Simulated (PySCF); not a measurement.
# C5H9N2: results and run times by method

C5H9N2 (SMILES Cc1[nH]cc[n+]1C) has 16 atoms, and is taken here with a charge of +1 and with spin multiplicity 1. An NMR calculation at the PBE0/pcSseg-1 level (164 basis functions) finished in 48 s in PySCF, on 1 thread of an Intel Xeon Platinum 8488C (Sapphire Rapids).

Neighbour distances: C–N 1.34 to 1.44 Å, C–C 1.36 to 1.47 Å, N–H 1.01 Å, C–H 1.07 to 1.09 Å. NMR calculations with field gradients, run with PySCF 2.14.0 (with in-house routines). Settings: density fitting. Each run used 1 thread of an Intel Xeon Platinum 8488C (Sapphire Rapids).

| Method | Basis | Mean C shielding (ppm) | Mean H shielding (ppm) | HOMO–LUMO gap (eV) | Wall time |
| --- | --- | --- | --- | --- | --- |
| BHandHLYP | 6-311G** (180 functions) | 97.4 | 27.26 | 9.10 | 36 s |
| PBE0 | pcSseg-1 (164 functions) | 95.6 | 26.69 | 7.11 | 48 s |
| mPW1PW91 | cc-pVDZ (143 functions) | 111.7 | 26.93 | 7.12 | 43 s |

No ratio to BHandHLYP/6-311G** is drawn for PBE0/pcSseg-1 or mPW1PW91/cc-pVDZ, since the runs differ in settings.

Times are wall-clock times, each measured once on a shared host, where other jobs can slow it. Results belong to these settings; their convergence is not shown here.
